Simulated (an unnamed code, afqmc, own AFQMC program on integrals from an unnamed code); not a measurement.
# How long does CCSD(T) take for GaGeCl?

GaGeCl has 3 atoms, and is taken here as neutral and with spin multiplicity 1. A run at the CCSD(T)/def2-QZVPP level (248 basis functions) finished in 7.4 min in the unnamed code, on 1 thread of an Arm Neoverse V2.

Neighbour distances: Ga–Ge 2.74 Å, Ge–Cl 2.28 Å, Ga–Cl 2.62 Å. Single points, computed with the unnamed code.

| Method | Basis | Energy (hartree) | Correlation energy (hartree) | Wall time | Hardware | Notes |
| --- | --- | --- | --- | --- | --- | --- |
| PBE | cc-pVDZ (72 functions) | −4461.23239 | – | 13 s | 1 thread, Intel Xeon Platinum 8581C (Emerald Rapids) | unrestricted |
| B97M-V | cc-pVDZ (72 functions) | −4461.13178 | – | 34 s | 1 thread, Intel Xeon Platinum 8581C (Emerald Rapids) | unrestricted |
| r²SCAN | cc-pVDZ (72 functions) | −4461.96287 | – | 69 s | 1 thread, Arm Neoverse V2 | unrestricted |
| HF | cc-pVDZ (72 functions) | −4458.08394 | – | 9.0 s | 1 thread, Intel Xeon Platinum 8581C (Emerald Rapids) | unrestricted |
| B3LYP | cc-pVDZ (72 functions) | −4462.13362 | – | 16 s | 1 thread, Intel Xeon Platinum 8581C (Emerald Rapids) | unrestricted |
| PBE0 | cc-pVDZ (72 functions) | −4461.35469 | – | 27 s | 1 thread, Arm Neoverse V2 | unrestricted |
| ωB97M-V | cc-pVDZ (72 functions) | −4461.78434 | – | 78 s | 1 thread, Arm Neoverse V2 | unrestricted |
| B2PLYP | cc-pVDZ (72 functions) | −4461.03945 | – | 14 s | 1 thread, Intel Xeon Platinum 8581C (Emerald Rapids) | 33 frozen orbitals; unrestricted |
| MP2 | cc-pVDZ (72 functions) | −4458.31758 | −0.23363 | 19 s | 1 thread, Intel Xeon Platinum 8581C (Emerald Rapids) | 33 frozen orbitals; unrestricted |
| RPA@PBE | cc-pVDZ (72 functions) | −4458.46752 | −0.43146 | 18 s | 1 thread, Intel Xeon Platinum 8581C (Emerald Rapids) | 33 frozen orbitals; unrestricted |
| CCSD(T) | cc-pVDZ (72 functions) | −4458.36259 | −0.29352 | 6.5 s | 1 thread, Intel Xeon Platinum 8581C (Emerald Rapids) | 33 frozen orbitals; also forces |
| CCSD(T) | def2-QZVPP (248 functions) | −4458.64827 | −0.41243 | 7.4 min | 1 thread, Arm Neoverse V2 | 33 frozen orbitals |
| CCSDT(Q) | cc-pVDZ (72 functions) | −4458.36481 | −0.29573 | 14 s | 1 thread, Intel Xeon Platinum 8581C (Emerald Rapids) | 33 frozen orbitals |

No ratio to PBE/cc-pVDZ is drawn for the higher levels, because of different hardware or settings or searches for a lower state. ⟨S²⟩ of the unrestricted determinant reaches 0.93, against 0.00 for a pure spin state. CCSDT(Q)/cc-pVDZ lies 2.22 millihartree below CCSD(T)/cc-pVDZ.

The geometry is the same as above. Single point, run with afqmc (an in-house AFQMC program). Settings: cc-pVDZ (72 functions); 14 correlated electrons; integrals made beforehand. AFQMC/CISD (phaseless, with the CISD trial state; statistical error 0.73 millihartree) result: energy −4458.36388 hartree.

The CCSD(T)/def2-QZVPP run was launched with `dft run in.yaml --threads 1 --pin off --events-out ev --progress --plain --max-ram 1843MiB`.

Times are wall-clock times, each measured once on a shared host, where other jobs can slow it. The times of the unnamed code are those of a development build of December 2026. Unless noted, its times include a search for a lower state from other starts. Results belong to these settings; their convergence is not shown here.
